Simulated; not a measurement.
InSiPH5O: results and run times by method

InSiPH5O has 9 atoms, and is taken here with a charge of +1 and with spin multiplicity 1. A run at the r²SCAN-D4/def2-SVP level (101 basis functions) took 2.1 s, on 2 threads of an Intel Xeon Platinum 8259CL (Cascade Lake). Every run below took under ten seconds.

Neighbour distances include: In–P 3.10 Å, In–O 2.56 Å, P–O 1.69 Å, Si–O 1.71 Å. Single points, computed with an electronic-structure code. Hardware for each run: 2 threads of an Intel Xeon Platinum 8259CL (Cascade Lake).

Method     Basis                     Energy (hartree)  HOMO–LUMO gap (eV)  Wall time  Notes
r²SCAN-D4  def2-SVP (101 functions)  −898.74892        4.57                2.1 s      no search from other starts; core potential
HF         STO-3G (55 functions)     −6382.04640       –                   0.91 s

No cost ratio is given, since the runs differ in settings.

The r²SCAN-D4/def2-SVP run was launched with:
    dft run input.yaml --threads 2 --pin off --max-ram 4350MiB --events-out events.jsonl --progress --plain --runs-dir runs

Times are wall-clock times, each measured once on a host shared with other jobs, which makes it rough. The program was a development build of December 2026, and later builds may differ in speed. Unless noted, its times include a search for a lower state from other starts. Results belong to these settings; their convergence is not shown here.
